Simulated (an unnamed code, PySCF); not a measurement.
# How long does CCSD(T) take for CH10GeOSi2?

CH10GeOSi2 (SMILES [SiH3]O[SiH2][CH2][GeH3]) has 15 atoms, and is taken here as neutral and with spin multiplicity 1. A run at the CCSD(T)/def2-SVP level (146 basis functions) finished in 27 s in the unnamed code, on 4 threads of an Arm Neoverse V1.

Neighbour distances include: Ge–C 1.98 Å, Si–O 1.66 to 1.67 Å, Si–C 1.87 Å, Ge–H 1.54 to 1.55 Å. Single points, computed with the unnamed code. Each run used 4 threads of an Arm Neoverse V1.
- MP2 (def2-TZVPP, 334 functions; 21 frozen orbitals): 8.7 s; energy −2772.88273 hartree, correlation energy −0.92740 hartree
- CCSD(T) (def2-SVP, 146 functions; 21 frozen orbitals): 27 s; energy −2772.18455 hartree, correlation energy −0.84719 hartree

No cost ratio is given, since the runs differ in settings.

Another geometry was used too. Neighbour distances include: Ge–C 1.96 Å, Si–O 1.62 Å, Si–C 1.90 Å, Ge–H 1.49 to 1.51 Å. TDDFT calculation with polarisability and fields on a grid, run with PySCF 2.14.0 (with in-house routines). Settings: def2-SVPD (209 functions); density fitting; PBE0 (6 singlets and 2 triplets). Result: lowest singlet excitation 7.00 eV, HOMO–LUMO gap 8.20 eV.

Another geometry was used too. Neighbour distances include: Ge–C 1.96 Å, Si–O 1.62 Å, Si–C 1.89 Å, Ge–H 1.50 Å. Single point, run with the unnamed code. Settings: def2-SVP (146 functions); no search from other starts. r²SCAN-D4 took 2.2 s on 4 threads of an Arm Neoverse V1. Result: energy −2774.74014 hartree.

The CCSD(T)/def2-SVP run was launched with `dft run input.yaml --threads 4 --pin off --max-ram 7830MiB --events-out events.jsonl --progress --plain --runs-dir runs`.

Each time is the wall time of a single run on a shared host, where other jobs can slow it. The times of the unnamed code are those of a development build of December 2026. Unless noted, its times include a search for a lower state from other starts. The results hold for the settings shown, and need not be converged.
